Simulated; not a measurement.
C4H10OS2 at 2 levels of theory: results, times and hardware

C4H10OS2 (SMILES CCSCS(C)=O) has 17 atoms, and is taken here as neutral and with spin multiplicity 1. A run at the r²SCAN-D4/def2-SVP level (156 basis functions) took 1.5 s, on 4 threads of an Intel Xeon Platinum 8488C (Sapphire Rapids). Every run below took under ten seconds.

Neighbour distances: S–O 1.46 Å, C–S 1.80 to 1.88 Å, C–C 1.52 Å, C–H 1.08 to 1.09 Å. Single points, run with an electronic-structure code. Hardware for each run: 4 threads of an Intel Xeon Platinum 8488C (Sapphire Rapids).

Method     Basis                     Energy (hartree)  Wall time  Notes
r²SCAN-D4  def2-SVP (156 functions)  −1029.38490       1.5 s      no search from other starts
HF         STO-3G (53 functions)     −1015.47487       0.22 s

No cost ratio is given, since the runs differ in settings.

The r²SCAN-D4/def2-SVP run was launched with:
    dft run input.yaml --threads 4 --pin off --max-ram 7830MiB --events-out events.jsonl --progress --plain --runs-dir runs

Times are wall-clock times, each measured once on a shared host, where other jobs can slow it. The times of the program are those of a development build of December 2026. Unless noted, its times include a search for a lower state from other starts. The results hold for the settings shown, and need not be converged.
